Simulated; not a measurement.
# C3H5BClF at 8 levels of theory: results, times and hardware

C3H5BClF (SMILES CC1(Cl)CB1F) has 11 atoms, and is taken here as neutral and with spin multiplicity 1. A run at the CCSD(T)/def2-TZVPP level (267 basis functions) needed 3.3 min, on 4 threads of an Arm Neoverse V2. Every run below took under five minutes.

Neighbour distances include: C–Cl 1.78 Å, B–F 1.31 Å, C–C 1.50 to 1.57 Å, B–C 1.51 to 1.52 Å. Single points, run with an electronic-structure code. Hardware for each run: 4 threads of an Arm Neoverse V2.

| Method | Basis | Energy (hartree) | Correlation energy (hartree) | HOMO–LUMO gap (eV) | Dipole (D) | Wall time | Notes |
| --- | --- | --- | --- | --- | --- | --- | --- |
| PBE-D4 | def2-TZVPP (267 functions) | −701.86385 | – | 3.73 | 1.92 | 2.5 s | also forces |
| r²SCAN-D4 | def2-TZVPP (267 functions) | −702.18026 | – | 4.29 | 2.05 | 4.7 s | also forces |
| PBE0-D4 | def2-TZVPP (267 functions) | −701.92146 | – | 6.07 | – | 2.9 s |  |
| ωB97M-V | def2-TZVPP (267 functions) | −702.22446 | – | 10.41 | 2.01 | 11 s | also forces |
| ωB97X-V | def2-TZVPP (267 functions) | −702.19896 | – | 10.74 | – | 7.5 s |  |
| B2PLYP | def2-TZVPP (267 functions) | −702.01914 | – | – | – | 6.0 s | 10 frozen orbitals |
| MP2 | def2-QZVPP (505 functions) | −701.38674 | −1.11474 | – | – | 23 s | 10 frozen orbitals |
| CCSD(T) | def2-TZVPP (267 functions) | −701.36878 | −1.12024 | – | – | 3.3 min | 10 frozen orbitals |

With matching settings and hardware, r²SCAN-D4/def2-TZVPP took about 1.9 times as long as PBE-D4/def2-TZVPP, and ωB97M-V/def2-TZVPP about 4.5 times. No ratio to PBE-D4/def2-TZVPP is drawn for the other higher levels, since the runs differ in settings.

The CCSD(T)/def2-TZVPP run was launched with `dft run in.yaml --threads 4 --pin off --events-out ev --progress --plain --max-ram 10444MiB`.

Times are wall-clock times, each measured once on a host shared with other jobs, which makes it rough. The times of the program are those of a development build of December 2026. Unless noted, its times include a search for a lower state from other starts. The results hold for the settings shown, and need not be converged.
